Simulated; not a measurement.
# What PBEsol and HSE06 cost for Bi

The system is a crystal of composition Bi. A run at the HSE06 level (4 atoms, 3×3×3 k mesh) needed 98 s, on 2 threads of an Intel Xeon at 2.5 GHz (Skylake/Cascade Lake).

Cell: 4 atoms, space group P2_1/m, edges of 4.656, 4.659 and 6.457 Å, angles of 90°, 90.5° and 90°, 35.01 Å³ per atom. Single points with forces, stress, populations and field gradients, run with an electronic-structure code. Settings: no spin polarisation. Each run used 2 threads of an Intel Xeon at 2.5 GHz (Skylake/Cascade Lake).
- PBEsol (plane waves to 420 eV with PAW (an earlier set); 3×3×3 mesh): 5.0 s; gap 0.04 eV, pressure −2.3 GPa, largest force 0.207 eV/Å
- r²SCAN (plane waves to 500 eV with PAW (an earlier set); 7×7×5 mesh; also fields on a grid): 46 s; gap 0.07 eV, pressure −1.1 GPa, largest force 0.096 eV/Å
- HSE06 (plane waves to 420 eV with PAW (an earlier set); 3×3×3 mesh): 98 s; gap 0.09 eV, pressure −1.7 GPa, largest force 0.309 eV/Å

On like hardware and at like settings, HSE06 took about 20 times as long as PBEsol. No ratio to PBEsol is drawn for r²SCAN, since the runs differ in settings.

The HSE06 run was launched with `dft run input.yaml --threads 2 --pin off --max-ram 5120MiB --backend cpu --events-out ev --progress --plain --runs-dir out`.

Times are wall-clock times, each measured once on a host shared with other jobs, which makes it rough. The times of the program are those of a development build of December 2026. Gaps are read on the k mesh, which can miss the band edges. The results hold for the settings shown, and need not be converged.
